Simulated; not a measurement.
# Ge2Si7H13Br: results and run times by method

Ge2Si7H13Br has 23 atoms, and is taken here as neutral and with spin multiplicity 1. A run at the CCSD(T)/def2-TZVPP level took 6.8 min, on one NVIDIA H100 GPU and 4 threads of an AMD EPYC 7R13 (Zen 3). Every run below took under ten minutes.

Neighbour distances include: Ge–Br 2.33 Å, Ge–Ge 2.46 Å, Ge–Si 2.39 Å, Si–Si 2.35 Å. Single points, run with an electronic-structure code. Settings: def2-TZVPP. Each one ran with one NVIDIA H100 GPU and 4 threads of an AMD EPYC 7R13 (Zen 3).

| Method | Energy (hartree) | Dipole (D) | Wall time | Notes |
| --- | --- | --- | --- | --- |
| LDA | −8744.60564 | 2.15 | 3.5 s | also forces |
| PBE-D4 | −8760.61585 | 2.00 | 4.1 s | also forces |
| B97M-V | −8760.89775 | 1.83 | 6.8 s | also forces |
| r²SCAN-D4 | −8762.44544 | 2.16 | 4.8 s | also forces |
| B3LYP-D4 | −8762.96273 | 2.18 | 5.1 s | also forces |
| PBE0-D4 | −8761.01889 | 2.16 | 4.9 s | also forces |
| ωB97M-V | −8762.08916 | 2.23 | 8.8 s | also forces |
| PBE-QIDH | −8759.37233 | – | 5.8 s |  |
| MP2 | −8754.95393 | – | 3.3 s |  |
| CCSD(T) | −8755.15483 | – | 6.8 min |  |

No ratio to PBE-D4 is drawn for the higher levels, because of different settings or a GPU on a shared host.

Times are wall-clock times, each measured once on a shared host, where other jobs can slow it. Other jobs may have used the GPU too. The program was a development build of December 2026, and later builds may differ in speed. Unless noted, its times include a search for a lower state from other starts. Results belong to these settings; their convergence is not shown here.
